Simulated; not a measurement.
# How long does CCSD(T) take for C2Cl2GeN2?

C2Cl2GeN2 (SMILES N#[C][Ge]([Cl])([Cl])[C]#N) has 7 atoms, and is taken here as neutral and with spin multiplicity 1. A run at the CCSD(T)/def2-TZVPP level (256 basis functions) took 5.0 min, on 4 threads of an Arm Neoverse V2. Every run below took under ten minutes.

Neighbour distances: Ge–Cl 2.11 Å, Ge–C 1.90 Å, C–N 1.15 Å. Single points, computed with an electronic-structure code. Each run used 4 threads of an Arm Neoverse V2.

| Method | Basis | Energy (hartree) | Correlation energy (hartree) | HOMO–LUMO gap (eV) | Dipole (D) | Wall time | Notes |
| --- | --- | --- | --- | --- | --- | --- | --- |
| BLYP-D4 | def2-TZVPP (256 functions) | −3183.30523 | – | 5.56 | – | 2.7 s |  |
| revPBE-D4 | def2-TZVPP (256 functions) | −3182.91386 | – | 5.68 | – | 2.6 s |  |
| B97M-V | def2-TZVPP (256 functions) | −3182.63038 | – | 6.37 | – | 8.5 s |  |
| r²SCAN-D4 | def2-TZVPP (256 functions) | −3183.09927 | – | 6.17 | 2.45 | 6.5 s | also forces |
| HF | def2-TZVPP (256 functions) | −3179.17565 | – | – | 2.55 | 5.5 s | also forces |
| BHLYP-D4 | def2-TZVPP (256 functions) | −3183.15457 | – | 10.34 | – | 4.5 s |  |
| HSE06-D4 | def2-TZVPP (256 functions) | −3182.46828 | – | 7.23 | – | 5.5 s |  |
| PBE0-D4 | def2-TZVPP (256 functions) | −3182.49218 | – | 8.01 | – | 4.5 s |  |
| PBE-QIDH | def2-TZVPP (256 functions) | −3181.96648 | – | – | – | 8.0 s | 23 frozen orbitals |
| MP2 | def2-QZVPP (457 functions) | −3180.86916 | −1.62025 | – | – | 25 s | 23 frozen orbitals |
| RPA@PBE | def2-TZVPP (256 functions) | −3181.04699 | −1.96152 | – | – | 6.0 s | 23 frozen orbitals |
| CCSD(T) | def2-TZVPP (256 functions) | −3180.53917 | −1.36349 | – | – | 5.0 min | 23 frozen orbitals |

On like hardware and at like settings, PBE-QIDH/def2-TZVPP took about 3.0 times as long as BLYP-D4/def2-TZVPP, RPA@PBE/def2-TZVPP about 2.2 times and CCSD(T)/def2-TZVPP about 110 times. No ratio to BLYP-D4/def2-TZVPP is drawn for r²SCAN-D4/def2-TZVPP or MP2/def2-QZVPP, since the runs differ in settings.

The CCSD(T)/def2-TZVPP run was launched with `dft run in.yaml --threads 4 --pin off --events-out ev --progress --plain --max-ram 11315MiB`.

Each time is the wall time of a single run on a shared host, where other jobs can slow it. The times of the program are those of a development build of December 2026. Unless noted, its times include a search for a lower state from other starts. Results belong to these settings; their convergence is not shown here.
